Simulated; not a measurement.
# CH4ClISi: results and run times by method

CH4ClISi has 8 atoms, and is taken here with a charge of +1 and with spin multiplicity 2. A run at the B2GP-PLYP/def2-mTZVPP level (129 basis functions) finished in 14 s, on 4 threads of an Arm Neoverse V2.

Neighbour distances include: Si–I 2.44 Å, Si–Cl 2.05 Å, Si–C 1.85 Å, Si–H 1.48 Å. Single point, computed with an electronic-structure code. Settings: def2-mTZVPP (129 functions); unrestricted; core potential. B2GP-PLYP (15 frozen orbitals) took 14 s on 4 threads of an Arm Neoverse V2. Result: energy −1086.83246 hartree.

Another geometry was used too. Neighbour distances include: Si–I 2.53 Å, Si–Cl 2.18 Å, Si–C 1.92 Å, Si–H 1.39 Å. The geometry need not be a minimum. Single point with forces, run with an electronic-structure code. Settings: ANO-RCC-VTZP (222 functions); unrestricted. PBE0 took 58 s on 4 threads of an Arm Neoverse V2. Result: energy −7906.93096 hartree.

The B2GP-PLYP/def2-mTZVPP run was launched with `dft run in.yaml --threads 4 --pin off --events-out ev --progress --plain --max-ram 10444MiB`.

Each time is the wall time of a single run on a host shared with other jobs, which makes it rough. The times of the program are those of a development build of December 2026. Unless noted, its times include a search for a lower state from other starts. The results hold for the settings shown, and need not be converged.
